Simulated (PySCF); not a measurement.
# How long does PBE0 take for C3H8AlF3O?

C3H8AlF3O (SMILES C[O+]([AlH3-])CC(F)(F)F) has 16 atoms, and is taken here as neutral and with spin multiplicity 1. An NMR calculation at the PBE0/pcSseg-1 level (183 basis functions) needed 25 s in PySCF, on 1 thread of an Arm Neoverse V1. Every run below took under a minute.

Neighbour distances include: Al–O 1.90 Å, C–F 1.33 to 1.34 Å, C–O 1.40 to 1.42 Å, C–C 1.53 Å. NMR calculations, run with PySCF 2.14.0 (with in-house routines). Settings: density fitting. Each one ran with 1 thread of an Arm Neoverse V1.

| Method | Basis | Mean C shielding (ppm) | Mean H shielding (ppm) | HOMO–LUMO gap (eV) | Wall time | Notes |
| --- | --- | --- | --- | --- | --- | --- |
| OPBE | 6-311G** (200 functions) | 104.5 | 27.65 | 5.64 | 40 s |  |
| PBE0 | pcSseg-1 (183 functions) | 97.1 | 27.44 | 7.65 | 25 s | also field gradients |

No ratio is drawn from the two times, since the runs differ in settings.

Each time is the wall time of a single run on a host shared with other jobs, which makes it rough. The results hold for the settings shown, and need not be converged.
